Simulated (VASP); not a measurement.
How long does r²SCAN take for Sn6S12?

The system is a slab of composition Sn6S12. A run at the r²SCAN level (18 atoms, 7×3×1 k mesh) took 70 min in VASP, with 1 MPI rank on an AMD EPYC 7R13 (Zen 3).

Cell: 18 atoms, edges of 3.651, 8.758 and 26.608 Å, angles of 90°. Single points with forces and stress, computed with VASP 6.6.1. Settings: a 7×3×1 k mesh; no spin polarisation.

Method  Basis                  Gap (eV)  Largest force (eV/Å)  Wall time  Hardware
PBEsol  PAW (S, Sn_d), 400 eV  1.06      1.749                 12 min     1 MPI rank, Intel Xeon Platinum 8488C (Sapphire Rapids)
r²SCAN  PAW (S, Sn_d), 440 eV  1.21      2.290                 70 min     1 MPI rank, AMD EPYC 7R13 (Zen 3)

No ratio is drawn from the two times, since the runs differ in hardware and settings. The forces show that the atoms are well away from equilibrium. The time of r²SCAN includes a first step with PBE, which took 17 min.

Each step of the r²SCAN run was launched with:
    mpirun -np 1 vasp_std > vasp.out

Times are wall-clock times, each measured once on a host shared with other jobs, which makes it rough. Gaps lie between the cell's highest filled and lowest empty level on the k mesh. Results belong to these settings; their convergence is not shown here.
